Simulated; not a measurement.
# What SVWN5 and ωB97 cost for C2H10AsGa

C2H10AsGa has 14 atoms, and is taken here with a charge of +1 and with spin multiplicity 2. A run at the ωB97/def2-SVPD level (196 basis functions) needed 61 s, on 4 threads of an Arm Neoverse V2. Every run below took under five minutes.

Neighbour distances include: Ga–As 2.74 Å, Ga–C 1.99 Å, As–H 1.51 Å, Ga–H 1.58 Å. Single points, run with an electronic-structure code. Settings: def2-SVPD (196 functions). Each run used 4 threads of an Arm Neoverse V2.
- SVWN5 (unrestricted): 24 s; energy −4234.91979 hartree
- ωB97 (restricted open-shell; also forces): 61 s; energy −4242.30194 hartree

No cost ratio is given, since the runs differ in settings.

The ωB97 run was launched with `dft run in.yaml --threads 4 --pin off --events-out ev --progress --plain --max-ram 11315MiB`.

Each time is the wall time of a single run on a host shared with other jobs, which makes it rough. The times of the program are those of a development build of December 2026. Unless noted, its times include a search for a lower state from other starts. The results hold for the settings shown, and need not be converged.
